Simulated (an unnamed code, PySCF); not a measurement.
# Timings for C6H8: HCTH407, CCSD(T) and more

C6H8 (SMILES CC#CC=CC) has 14 atoms, and is taken here as neutral and with spin multiplicity 1. A run at the CCSD(T)/def2-SVP level (124 basis functions) took 27 s in the unnamed code, on 2 threads of an Arm Neoverse V1.

Neighbour distances: C–C 1.20 to 1.49 Å, C–H 1.08 to 1.09 Å. NMR calculations with field gradients, computed with PySCF 2.14.0 (with in-house routines). Settings: density fitting. Hardware for each run: 1 thread of an Arm Neoverse V1.

| Method | Basis | Mean C shielding (ppm) | Mean H shielding (ppm) | HOMO–LUMO gap (eV) | Notes |
| --- | --- | --- | --- | --- | --- |
| HCTH407 | aug-pcSseg-1 (228 functions) | 107.3 | 28.47 | 4.16 | also a triplet excitation |
| PBE0 | pcSseg-1 (142 functions) | 108.0 | 28.62 | 6.12 | also fields on a grid |

Another geometry was used too. Neighbour distances: C–C 1.22 to 1.49 Å, C–H 1.10 Å. Single points, run with the unnamed code. Each one ran with 2 threads of an Arm Neoverse V1.

| Method | Basis | Energy (hartree) | Correlation energy (hartree) | Wall time | Notes |
| --- | --- | --- | --- | --- | --- |
| MP2 | def2-TZVPP (298 functions) | −232.84944 | −0.97272 | 14 s | 6 frozen orbitals |
| CCSD(T) | def2-SVP (124 functions) | −232.51541 | −0.89193 | 27 s | 6 frozen orbitals |

No ratio is drawn from the two times, since the runs differ in settings.

Neighbour distances: C–C 1.20 to 1.49 Å, C–H 1.08 to 1.09 Å. Single point, computed with the unnamed code. Settings: def2-SVP (124 functions); no search from other starts. r²SCAN-D4 took 2.3 s on 2 threads of an Arm Neoverse V1. Result: energy −233.05552 hartree.

The CCSD(T)/def2-SVP run was launched with `dft run input.yaml --threads 2 --pin off --max-ram 4350MiB --events-out events.jsonl --progress --plain --runs-dir runs`.

Each time is the wall time of a single run on a shared host, where other jobs can slow it. The unnamed code was a development build of December 2026, and later builds may differ in speed. Unless noted, its times include a search for a lower state from other starts. The results hold for the settings shown, and need not be converged.
